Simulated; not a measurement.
# The cost of calculations on AlBSiNH3

AlBSiNH3 has 7 atoms, and is taken here as neutral and with spin multiplicity 1. A run at the r²SCAN-D4/def2-SVP level (79 basis functions) needed 0.81 s, on 2 threads of an Intel Xeon 6975P-C (Granite Rapids).

Neighbour distances include: Al–Si 2.40 Å, Si–N 1.72 Å, B–N 1.26 Å, Al–H 1.58 to 1.59 Å. Single points, computed with an electronic-structure code. Each one ran with 2 threads of an Intel Xeon 6975P-C (Granite Rapids).

| Method | Basis | Energy (hartree) | HOMO–LUMO gap (eV) | Wall time | Notes |
| --- | --- | --- | --- | --- | --- |
| r²SCAN-D4 | def2-SVP (79 functions) | −612.92775 | 0.58 | 0.81 s | no search from other starts |
| HF | STO-3G (31 functions) | −604.40694 | – | 0.12 s |  |

No cost ratio is given, since the runs differ in settings.

The r²SCAN-D4/def2-SVP run was launched with `dft run input.yaml --threads 2 --pin off --max-ram 4350MiB --events-out events.jsonl --progress --plain --runs-dir runs`.

Each time is the wall time of a single run on a host shared with other jobs, which makes it rough. The program was a development build of December 2026, and later builds may differ in speed. Unless noted, its times include a search for a lower state from other starts. Results belong to these settings; their convergence is not shown here.
